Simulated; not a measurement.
# Si5Cl2: results and run times by method

Si5Cl2 has 7 atoms, and is taken here as neutral and with spin multiplicity 1. A run at the CCSD(T)/def2-SVP level (126 basis functions) took 49 s, on 4 threads of an Intel Xeon at 2.5 GHz, building on an earlier run. Every run below took under a minute.

Neighbour distances: Si–Cl 2.11 to 2.41 Å, Si–Si 2.21 to 2.70 Å. Single points, computed with an electronic-structure code. Settings: no search from other starts; started from an earlier run. Each run used 4 threads of an Intel Xeon at 2.5 GHz.
- PBE-D4 (def2-TZVP, 259 functions; also forces): 10 s; energy −2366.81936 hartree, HOMO–LUMO gap 0.92 eV, dipole 2.03 D
- revPBE-D4 (def2-TZVP, 259 functions): 7.5 s; energy −2367.47455 hartree, HOMO–LUMO gap 0.93 eV
- r²SCAN-D4 (def2-TZVP, 259 functions): 15 s; energy −2367.69314 hartree, HOMO–LUMO gap 1.07 eV
- BHLYP-D4 (def2-TZVP, 259 functions): 17 s; energy −2367.86652 hartree, HOMO–LUMO gap 3.17 eV
- PBE0-D4 (def2-TZVP, 259 functions): 19 s; energy −2366.98609 hartree, HOMO–LUMO gap 2.04 eV
- CCSD(T) (def2-SVP, 126 functions; 35 frozen orbitals): 49 s; energy −2363.59019 hartree, correlation energy −0.81249 hartree

No ratio to PBE-D4/def2-TZVP is drawn for the higher levels, since the runs differ in settings.

The CCSD(T)/def2-SVP run was launched with `dft run in.yaml --threads 4 --pin off --events-out ev --progress --plain --max-ram 4787MiB`.

Each time is the wall time of a single run on a host shared with other jobs, which makes it rough. The times of the program are those of a development build of December 2026. The results hold for the settings shown, and need not be converged.
